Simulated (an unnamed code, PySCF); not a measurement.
# C3H5FO2 at 6 levels of theory: results, times and hardware

C3H5FO2 (SMILES FC1COCO1) has 11 atoms, and is taken here as neutral and with spin multiplicity 1. An NMR calculation at the B3LYP/pcSseg-2 level (286 basis functions) needed 62 s in PySCF, on 1 thread of an Arm Neoverse N1.

Neighbour distances: C–F 1.37 Å, C–O 1.37 to 1.41 Å, C–C 1.54 Å, C–H 1.10 to 1.11 Å. NMR calculations, run with PySCF 2.14.0 (with in-house routines). Settings: pcSseg-2 (286 functions); density fitting. Each run used 1 thread of an Arm Neoverse N1.

| Method | Mean C shielding (ppm) | Mean H shielding (ppm) | HOMO–LUMO gap (eV) | Wall time |
| --- | --- | --- | --- | --- |
| KT3 | 85.6 | 26.52 | 6.45 | 80 s |
| PBE | 79.2 | 26.27 | 6.43 | 78 s |
| B3LYP | 81.2 | 26.61 | 8.20 | 62 s |
| PBE0 | 87.6 | 26.53 | 8.75 | 63 s |
| ωB97X-D | 87.8 | 26.68 | 12.37 | 75 s |

At the same numerical settings on the same kind of machine, PBE0 took about 0.81 times as long as PBE. A ratio under one can come from fewer iterations or a quieter host.

Another geometry was used too. Neighbour distances: C–F 1.38 Å, C–O 1.37 to 1.41 Å, C–C 1.55 Å, C–H 1.09 to 1.11 Å. Single point, run with the unnamed code. Settings: def2-SVP (109 functions); no search from other starts. r²SCAN-D4 result: energy −367.13048 hartree.

The r²SCAN-D4/def2-SVP run was launched with `dft run input.yaml --threads 2 --pin off --max-ram 4350MiB --events-out events.jsonl --progress --plain --runs-dir runs`.

Each time is the wall time of a single run on a shared host, where other jobs can slow it. The results hold for the settings shown, and need not be converged.
